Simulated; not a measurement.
# C2H2OSe at 2 levels of theory: results, times and hardware

C2H2OSe has 6 atoms, and is taken here with a charge of +1 and with spin multiplicity 2. A run at the PBE0-DH/def2-SVPD level (120 basis functions) finished in 21 s, on 2 threads of an Intel Xeon Platinum 8259CL (Cascade Lake). Every run below took under a minute.

Neighbour distances include: C–Se 1.77 Å, C–O 1.21 Å, C–C 1.43 Å, Se–H 1.48 Å. Single points, computed with an electronic-structure code. Settings: unrestricted. Each one ran with 2 threads of an Intel Xeon Platinum 8259CL (Cascade Lake).

| Method | Basis | Energy (hartree) | Wall time | Notes |
| --- | --- | --- | --- | --- |
| ωB97X | def2-mTZVP (104 functions) | −2553.76787 | 15 s |  |
| PBE0-DH | def2-SVPD (120 functions) | −2552.76587 | 21 s | 12 frozen orbitals |

No ratio is drawn from the two times, since the runs differ in settings.

The PBE0-DH/def2-SVPD run was launched with `dft run in.yaml --threads 2 --pin off --events-out ev --progress --plain --max-ram 4352MiB`.

Times are wall-clock times, each measured once on a shared host, where other jobs can slow it. The times of the program are those of a development build of December 2026. Unless noted, its times include a search for a lower state from other starts. The results hold for the settings shown, and need not be converged.
